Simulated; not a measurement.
How long does HSE06 take for MgSnO3?

The system is a crystal of composition MgSnO3. A run at the HSE06 level (10 atoms, 4×4×4 k mesh) took 4.8 min, on 4 threads of an Intel Xeon at 2.5 GHz (Skylake/Cascade Lake). Every run below took under five minutes.

Cell: 10 atoms, space group R-3, edges of 5.599 Å, angles of 56.1°, 11.29 Å³ per atom. Single points with forces, stress and bands on a path, run with an electronic-structure code. Settings: no spin polarisation.

Method  Basis        k mesh  Gap (eV)  Pressure (GPa)  Largest force (eV/Å)  Wall time  Hardware
PBE     PAW, 420 eV  6×6×6   2.91      6.7             0.314                 12 s       4 threads, Intel Xeon at 2.5 GHz (Skylake/Cascade Lake)
r²SCAN  PAW, 500 eV  6×6×6   3.54      0.0             0.004                 16 s       4 threads, Intel Xeon at 2.5 GHz (Skylake/Cascade Lake)
HSE06   PAW, 420 eV  4×4×4   4.56      −1.2            0.185                 4.8 min    4 threads, Intel Xeon at 2.5 GHz (Skylake/Cascade Lake)
PBE0    PAW, 420 eV  4×4×4   5.28      −1.2            0.190                 4.7 min    4 threads, Intel Xeon at 2.5 GHz (Skylake/Cascade Lake)
PBE0    PAW, 420 eV  4×4×4   5.28      −1.2            0.190                 83 s       1 × NVIDIA H100 + 2 threads, AMD EPYC 7R13 (Zen 3)

No ratio to PBE is drawn for the higher levels, since the runs differ in hardware or settings.

Starting cell: 10 atoms, space group R-3, edges of 5.669 Å, angles of 56.1°, 11.71 Å³ per atom. Relaxations of cell and atoms, computed with an electronic-structure code. Settings: a 6×6×6 k mesh; no spin polarisation. Hardware for each run: 4 threads of an Intel Xeon at 2.5 GHz (Skylake/Cascade Lake).

Method  Basis        Relaxed volume (Å³/atom)  Gap (eV)  Wall time
PBEsol  PAW, 420 eV  11.35                     2.74      46 s
r²SCAN  PAW, 500 eV  11.29                     3.54      90 s

No ratio is drawn from the two times, since the runs differ in settings.

The HSE06 run was launched with:
    dft run input.yaml --threads 4 --pin off --max-ram 6451MiB --backend cpu --events-out ev --progress --plain --runs-dir out

Each time is the wall time of a single run on a host shared with other jobs, which makes it rough. Other jobs may have used the GPU too. The times of the program are those of a development build of December 2026. Gaps are read on the k mesh, which can miss the band edges. Results belong to these settings; their convergence is not shown here.
